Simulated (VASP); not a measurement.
# RaS: results and run times by method

The system is a crystal of composition RaS. A run at the HSE06 level (4 atoms, 4×4×2 k mesh) needed 16 min in VASP, with 1 MPI rank on an AMD EPYC 7R43 (Zen 3).

Cell: 4 atoms, space group P6_3/mmc, edges of 4.570, 4.570 and 8.051 Å, angles of 90°, 90° and 120°, 36.41 Å³ per atom. Single points with forces and stress, run with VASP 6.6.1. Settings: no spin polarisation.
- PBE (plane waves to 500 eV with PAW (Ra_sv, S); 4×4×4 mesh): 1.8 min with 1 MPI rank on an AMD EPYC (Zen 3); gap 2.57 eV, pressure 0.0 GPa
- r²SCAN (plane waves to 550 eV with PAW (Ra_sv, S); 8×8×4 mesh): 8.9 min with 1 MPI rank on an Intel Xeon; gap 2.93 eV, pressure −0.2 GPa
- HSE06 (plane waves to 400 eV with PAW (Ra_sv, S); 4×4×2 mesh): 16 min with 1 MPI rank on an AMD EPYC 7R43 (Zen 3); gap 3.53 eV, pressure −0.6 GPa

No ratio to PBE is drawn for r²SCAN or HSE06, since the runs differ in hardware and settings. The times of r²SCAN and HSE06 include a first step with PBE, which took 2.8 min and 25 s.

Each step of the HSE06 run was launched with `mpirun -np 1 vasp_std > vasp.out`.

Times are wall-clock times, each measured once on a shared host, where other jobs can slow it. Gaps are read on the k mesh, which can miss the band edges. Results belong to these settings; their convergence is not shown here.
